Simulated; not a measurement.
# The cost of calculations on AlSiH3OF

AlSiH3OF has 7 atoms, and is taken here with a charge of −1 and with spin multiplicity 1. A run at the CCSD(T)/def2-TZVPPD level (227 basis functions) finished in 2.1 min, on 2 threads of an Arm Neoverse V1.

Neighbour distances include: Al–Si 2.80 Å, Si–F 1.82 Å, Al–F 1.89 Å, Al–O 1.62 Å. Single points, computed with an electronic-structure code. Settings: def2-TZVPPD (227 functions). Each one ran with 2 threads of an Arm Neoverse V1.
- PBE-D4: 3.4 s; energy −708.53808 hartree
- r²SCAN-D4: 6.5 s; energy −708.86149 hartree
- B3LYP-D4: 4.8 s; energy −709.05266 hartree
- PBE0-D4: 4.2 s; energy −708.57604 hartree, HOMO–LUMO gap 4.48 eV
- ωB97M-V: 16 s; energy −708.90848 hartree
- CCSD(T) (12 frozen orbitals): 2.1 min; energy −707.83709 hartree, correlation energy −0.77772 hartree

On like hardware and at like settings, r²SCAN-D4 took about 1.9 times as long as PBE-D4, ωB97M-V about 4.6 times and CCSD(T) about 37 times.

The CCSD(T) run was launched with `dft run in.yaml --threads 2 --pin off --events-out ev --progress --plain --max-ram 4352MiB`.

Times are wall-clock times, each measured once on a shared host, where other jobs can slow it. The program was a development build of December 2026, and later builds may differ in speed. Unless noted, its times include a search for a lower state from other starts. The results hold for the settings shown, and need not be converged.
